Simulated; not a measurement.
# How long does B2PLYP take for B3N3H12?

B3N3H12 has 18 atoms, and is taken here with a charge of −1 and with spin multiplicity 2. A run at the B2PLYP/def2-TZVPD level (330 basis functions) took 27 s, on 4 threads of an Arm Neoverse V1, building on an earlier run.

Neighbour distances: B–N 1.59 Å, N–H 1.02 Å, B–H 1.22 to 1.23 Å. Single points, computed with an electronic-structure code. Settings: def2-TZVPD (330 functions); unrestricted; no search from other starts. Hardware for each run: 4 threads of an Arm Neoverse V1.

| Method | Energy (hartree) | Wall time | Notes |
| --- | --- | --- | --- |
| PBE-D4 | −245.92111 | 24 s | started from an earlier run |
| PBE0-D4 | −245.95902 | 45 s |  |
| B2PLYP | −246.01784 | 27 s | 6 frozen orbitals; started from an earlier run |

No ratio to PBE-D4 is drawn for PBE0-D4 or B2PLYP, because of different settings or a start from an earlier run. The highest filled level lies above zero in at least one run, where the extra charge is then held only by the finite basis.

The B2PLYP run was launched with `dft run in.yaml --threads 4 --pin off --events-out ev --progress --plain --max-ram 4787MiB`.

Times are wall-clock times, each measured once on a host shared with other jobs, which makes it rough. The times of the program are those of a development build of December 2026. The results hold for the settings shown, and need not be converged.
